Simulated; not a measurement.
# La2O3 at 6 levels of theory: results, times and hardware

La2O3 has 5 atoms, and is taken here as neutral and with spin multiplicity 5, which need not be its ground state. A run at the MP2/def2-TZVP level (173 basis functions) took 4.7 s, on 4 threads of an Arm Neoverse V2, building on an earlier run. Every run below took under a minute.

Neighbour distances: La–La 3.48 Å, La–O 2.27 to 2.36 Å. Single points, run with an electronic-structure code. Settings: def2-TZVP (173 functions); unrestricted; no search from other starts; core potential; started from an earlier run. Each run used 4 threads of an Arm Neoverse V2.

| Method | Energy (hartree) | Correlation energy (hartree) | Wall time | Notes |
| --- | --- | --- | --- | --- |
| PBE-D4 | −288.78752 | – | 5.5 s |  |
| r²SCAN-D4 | −288.89441 | – | 14 s |  |
| BHLYP-D4 | −288.67118 | – | 15 s |  |
| PBE0-D4 | −288.70937 | – | 6.5 s |  |
| ωB97X-V | −288.80591 | – | 57 s |  |
| MP2 | −288.09056 | −1.05853 | 4.7 s | 3 frozen orbitals |

No ratio to PBE-D4 is drawn for the higher levels, because of a start from an earlier run.

The MP2 run was launched with `dft run in.yaml --threads 4 --pin off --events-out ev --progress --plain --max-ram 4787MiB`.

Each time is the wall time of a single run on a shared host, where other jobs can slow it. The times of the program are those of a development build of December 2026. Results belong to these settings; their convergence is not shown here.
